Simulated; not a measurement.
How long does r²SCAN take for C4H9NSi2?

C4H9NSi2 (SMILES C#C[SiH]1NCC[SiH2]1) has 16 atoms, and is taken here as neutral and with spin multiplicity 1. A run at the r²SCAN-D4/def2-SVP level (151 basis functions) finished in 3.3 s, on 2 threads of an Intel Xeon at 2.7 GHz. Every run below took under ten seconds.

Neighbour distances include: Si–Si 2.30 Å, Si–N 1.73 Å, Si–C 1.85 to 1.91 Å, C–N 1.45 Å. Single points, computed with an electronic-structure code. Hardware for each run: 2 threads of an Intel Xeon at 2.7 GHz.

Method     Basis                     Energy (hartree)  Wall time  Notes
r²SCAN-D4  def2-SVP (151 functions)  −791.01265        3.3 s      no search from other starts
HF         STO-3G (52 functions)     −779.79046        0.61 s

No ratio is drawn from the two times, since the runs differ in settings.

The r²SCAN-D4/def2-SVP run was launched with:
    dft run input.yaml --threads 2 --pin off --max-ram 5220MiB --events-out events.jsonl --progress --plain --runs-dir runs

Each time is the wall time of a single run on a shared host, where other jobs can slow it. The times of the program are those of a development build of December 2026. Unless noted, its times include a search for a lower state from other starts. Results belong to these settings; their convergence is not shown here.
